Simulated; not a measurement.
# The cost of calculations on AuBF4

The system is a crystal of composition AuBF4. A relaxation of cell and atoms at the r²SCAN+rVV10 level (6 atoms, 4×8×4 k mesh) finished in 2.6 min, on 2 threads of an AMD EPYC 7R43 (Zen 3).

Starting cell: 6 atoms, space group P2/m, edges of 5.643, 2.948 and 5.726 Å, angles of 90°, 111.6° and 90°, 14.76 Å³ per atom. Relaxation of cell and atoms, computed with an electronic-structure code. Settings: plane waves to 500 eV with PAW; a 4×8×4 k mesh; no spin polarisation. r²SCAN+rVV10 took 2.6 min on 2 threads of an AMD EPYC 7R43 (Zen 3). Result: relaxed volume 12.60 Å³/atom, gap 1.42 eV.

Starting cell: 6 atoms, space group P1, edges of 5.576, 2.997 and 5.709 Å, angles of 91.3°, 111.1° and 88.9°, 14.83 Å³ per atom. Relaxation of cell and atoms, run with an electronic-structure code. Further output: fields on a grid. Settings: plane waves to 420 eV with PAW; a 4×6×4 k mesh; no spin polarisation. PBEsol took 5.5 min on 2 threads of an AMD EPYC 7R43 (Zen 3). Result: relaxed volume 16.65 Å³/atom, gap 2.49 eV.

The r²SCAN+rVV10 run was launched with `dft run input.yaml --threads 2 --pin off --max-ram 2211MiB --backend cpu --events-out ev --progress --plain --runs-dir out`.

Times are wall-clock times, each measured once on a host shared with other jobs, which makes it rough. The program was a development build of December 2026, and later builds may differ in speed. Gaps are read on the k mesh, which can miss the band edges. The results hold for the settings shown, and need not be converged.
